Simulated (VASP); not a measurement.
# The cost of calculations on AcAl2

The system is a crystal of composition AcAl2. A run at the r²SCAN level (3 atoms, 14×14×14 k mesh) needed 50 min in VASP, with 1 MPI rank on an AMD EPYC (Zen 5).

Cell: 3 atoms, space group I4/mmm, edges of 6.468 Å, angles of 147.6°, 147.6° and 46.5°, 25.88 Å³ per atom. Single points with forces, stress and fields on a grid, computed with VASP 6.6.1. Settings: a 14×14×14 k mesh; no spin polarisation.
- LDA (plane waves to 500 eV with PAW (Ac, Al)): 8.3 min with 1 MPI rank on an Intel Xeon; no gap, pressure −3.1 GPa, largest force 0.010 eV/Å
- PBE (plane waves to 500 eV with PAW (Ac, Al)): 9.2 min with 1 MPI rank on an Intel Xeon; no gap, pressure 0.0 GPa, largest force 0.000 eV/Å
- r²SCAN (plane waves to 800 eV with PAW (Ac, Al)): 50 min with 1 MPI rank on an AMD EPYC (Zen 5); no gap, pressure −0.4 GPa, largest force 0.096 eV/Å

No ratio to PBE is drawn for r²SCAN, since the runs differ in hardware and settings. The time of r²SCAN includes a first step with PBE, which took 9.3 min.

Each step of the r²SCAN run was launched with `mpirun -np 1 vasp_std > vasp.out`.

Times are wall-clock times, each measured once on a shared host, where other jobs can slow it. The results hold for the settings shown, and need not be converged.
